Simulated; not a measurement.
Ga2S3 at 3 levels of theory: results, times and hardware

The system is a periodic cell of composition Ga2S3. A relaxation of cell and atoms at the r²SCAN level (30 atoms, 6×6×2 k mesh) finished in 5.3 min, on 8 threads of an Intel Xeon Platinum 8259CL (Cascade Lake). Every run below took under ten minutes.

Starting cell: 30 atoms, space group P6_1, edges of 6.573, 6.573 and 18.309 Å, angles of 90°, 90° and 120°, 22.84 Å³ per atom. Relaxations of cell and atoms, computed with an electronic-structure code. Settings: a 6×6×2 k mesh; no spin polarisation. Hardware for each run: 8 threads of an Intel Xeon Platinum 8259CL (Cascade Lake).

Method      Basis        Relaxed volume (Å³/atom)  Gap (eV)  Wall time
LDA         PAW, 420 eV  20.44                     1.75      3.4 min
PBE-D3(BJ)  PAW, 420 eV  21.36                     1.77      3.2 min
r²SCAN      PAW, 500 eV  21.97                     2.31      5.3 min

No ratio to PBE-D3(BJ) is drawn for r²SCAN, since the runs differ in settings.

The r²SCAN run was launched with:
    dft run input.yaml --threads 8 --pin off --max-ram 22528MiB --backend cpu --events-out ev --progress --plain --runs-dir out

Times are wall-clock times, each measured once on a shared host, where other jobs can slow it. The times of the program are those of a development build of December 2026. Gaps are read on the k mesh, which can miss the band edges. Results belong to these settings; their convergence is not shown here.
